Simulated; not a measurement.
# C6H7Ga: results and run times by method

C6H7Ga has 14 atoms, and is taken here as neutral and with spin multiplicity 1. A run at the CCSD(T)/def2-SVP level (151 basis functions) took 1.7 min, on 2 threads of an Intel Xeon at 2.5 GHz (Skylake/Cascade Lake). Every run below took under five minutes.

Neighbour distances: Ga–C 1.92 to 2.45 Å, C–C 1.22 to 1.44 Å, C–H 1.07 to 1.10 Å. Single points, run with an electronic-structure code. Hardware for each run: 2 threads of an Intel Xeon at 2.5 GHz (Skylake/Cascade Lake).

| Method | Basis | Energy (hartree) | Correlation energy (hartree) | Wall time | Notes |
| --- | --- | --- | --- | --- | --- |
| MP2 | def2-TZVPP (332 functions) | −2155.67942 | −1.18119 | 45 s | 15 frozen orbitals |
| CCSD(T) | def2-SVP (151 functions) | −2155.06827 | −1.07877 | 1.7 min | 15 frozen orbitals |

No ratio is drawn from the two times, since the runs differ in settings.

The CCSD(T)/def2-SVP run was launched with `dft run input.yaml --threads 2 --pin off --max-ram 5220MiB --events-out events.jsonl --progress --plain --runs-dir runs`.

Each time is the wall time of a single run on a host shared with other jobs, which makes it rough. The program was a development build of December 2026, and later builds may differ in speed. Unless noted, its times include a search for a lower state from other starts. Results belong to these settings; their convergence is not shown here.
